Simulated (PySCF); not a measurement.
# The cost of calculations on C3H8BNO2

C3H8BNO2 (SMILES C=NB(OC)OC) has 15 atoms, and is taken here as neutral and with spin multiplicity 1. An NMR calculation at the PBE0/pcSseg-1 level (159 basis functions) finished in 29 s in PySCF, on 1 thread of an Arm Neoverse N1. Every run below took under five minutes.

Neighbour distances include: C–O 1.40 Å, C–N 1.26 Å, B–O 1.36 Å, B–N 1.44 Å. NMR calculations, computed with PySCF 2.14.0 (with in-house routines). Settings: density fitting. Each run used 1 thread of an Arm Neoverse N1.

| Method | Basis | Mean C shielding (ppm) | Mean H shielding (ppm) | HOMO–LUMO gap (eV) | Wall time | Notes |
| --- | --- | --- | --- | --- | --- | --- |
| CAM-B3LYP | pcSseg-2 (364 functions) | 89.2 | 26.60 | 8.97 | 2.7 min |  |
| PBE0 | pcSseg-1 (159 functions) | 92.2 | 26.48 | 6.48 | 29 s | continuum solvent, chloroform |

No ratio is drawn from the two times, since the runs differ in settings.

Times are wall-clock times, each measured once on a host shared with other jobs, which makes it rough. The results hold for the settings shown, and need not be converged.
